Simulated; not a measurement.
# C3H4BFN2 at 3 levels of theory: results, times and hardware

C3H4BFN2 (SMILES Bc1cnc(F)[nH]1) has 11 atoms, and is taken here as neutral and with spin multiplicity 1. A run at the CCSD(T)/def2-SVP level (118 basis functions) needed 8.4 s, on 2 threads of an Intel Xeon 6975P-C (Granite Rapids).

Neighbour distances include: C–F 1.31 Å, C–N 1.31 to 1.40 Å, C–C 1.40 Å, B–C 1.51 Å. Single points, computed with an electronic-structure code. Each one ran with 2 threads of an Intel Xeon 6975P-C (Granite Rapids).

| Method | Basis | Energy (hartree) | Correlation energy (hartree) | Wall time | Notes |
| --- | --- | --- | --- | --- | --- |
| MP2 | def2-TZVPP (273 functions) | −350.28295 | −1.20577 | 6.0 s | 7 frozen orbitals |
| CCSD(T) | def2-SVP (118 functions) | −349.71027 | −1.03841 | 8.4 s | 7 frozen orbitals |

No ratio is drawn from the two times, since the runs differ in settings.

Another geometry was used too. Neighbour distances include: C–F 1.32 Å, C–N 1.30 to 1.39 Å, C–C 1.39 Å, B–C 1.52 Å. Single point, computed with an electronic-structure code. Settings: def2-SVP (118 functions); no search from other starts. r²SCAN-D4 took 1.1 s on 2 threads of an Intel Xeon 6975P-C (Granite Rapids). Result: energy −350.45935 hartree, HOMO–LUMO gap 3.96 eV.

The CCSD(T)/def2-SVP run was launched with `dft run input.yaml --threads 2 --pin off --max-ram 5220MiB --events-out events.jsonl --progress --plain --runs-dir runs`.

Times are wall-clock times, each measured once on a shared host, where other jobs can slow it. The program was a development build of December 2026, and later builds may differ in speed. Unless noted, its times include a search for a lower state from other starts. Results belong to these settings; their convergence is not shown here.
